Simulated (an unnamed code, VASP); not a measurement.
# What HSE06 cost for La8Ga7O24

The system is a supercell of composition La8Ga7O24 with a charge of −1 per cell. A run at the HSE06 level (39 atoms, 1×1×1 shifted k mesh) needed 54 s in the unnamed code, on one NVIDIA H100 GPU and 2 threads of an AMD EPYC 7R13 (Zen 3).

Cell: 39 atoms, edges of 7.729 Å, angles of 90°, 11.84 Å³ per atom. Single point with forces, populations and analysis of states, run with the unnamed code. Settings: plane waves to 420 eV with PAW; a 1×1×1 shifted k mesh; no spin polarisation; symmetry off. HSE06 took 54 s on one NVIDIA H100 GPU and 2 threads of an AMD EPYC 7R13 (Zen 3). Result: gap 0.47 eV, largest force 0.220 eV/Å.

At one k point in this cell, the results of HSE06 may be off.

The cell is the same as above. Single point with forces, stress and fields on a grid, computed with VASP 6.6.1. Settings: plane waves to 520 eV with PAW (Ga_d, La, O); a 1×1×1 shifted k mesh; no spin polarisation; symmetry off. PBEsol result: largest force 0.188 eV/Å.

The HSE06 run was launched with `dft run in.yaml --threads 2 --pin off --max-ram 30400MiB --runs-dir r --events-out ev --progress --plain --backend cuda --devices 0, --max-vram 18GiB`.

Each time is the wall time of a single run on a shared host, where other jobs can slow it. Other jobs may have used the GPU too. The times of the unnamed code are those of a development build of December 2026. Gaps lie between the cell's highest filled and lowest empty level on the k mesh. The 1×1×1 mesh is coarse, and a denser one would cost more. The results hold for the settings shown, and need not be converged.
